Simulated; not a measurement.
How long does r²SCAN take for TiPd2?

The system is a crystal of composition TiPd2. A relaxation of cell and atoms at the r²SCAN level (3 atoms, 11×11×11 k mesh) needed 2.2 min, on 2 threads of an Intel Xeon at 2.5 GHz (Skylake/Cascade Lake). Every run below took under five minutes.

Starting cell: 3 atoms, space group I4/mmm, edges of 4.962 Å, angles of 141.5°, 141.5° and 55.6°, 15.69 Å³ per atom. Relaxations of cell and atoms, computed with an electronic-structure code. Settings: no spin polarisation.

Method  Basis        k mesh    Relaxed volume (Å³/atom)  Gap (eV)  Wall time  Hardware
PBEsol  PAW, 420 eV  11×11×11  14.91                     none      1.8 min    2 threads, Intel Xeon at 2.5 GHz (Skylake/Cascade Lake)
RPBE    PAW, 420 eV  11×11×11  16.00                     none      88 s       2 threads, Intel Xeon at 2.5 GHz (Skylake/Cascade Lake)
r²SCAN  PAW, 500 eV  11×11×11  15.23                     none      2.2 min    2 threads, Intel Xeon at 2.5 GHz (Skylake/Cascade Lake)
r²SCAN  PAW, 500 eV  15×15×15  15.23                     none      92 s       1 thread, Intel Xeon 6975P-C (Granite Rapids)

No ratio to PBEsol is drawn for r²SCAN (11×11×11 mesh) or r²SCAN (15×15×15 mesh), since the runs differ in hardware or settings.

The r²SCAN (11×11×11 mesh) run was launched with:
    dft run input.yaml --threads 2 --pin off --max-ram 5632MiB --backend cpu --events-out ev --progress --plain --runs-dir out

Times are wall-clock times, each measured once on a host shared with other jobs, which makes it rough. The times of the program are those of a development build of December 2026. Results belong to these settings; their convergence is not shown here.
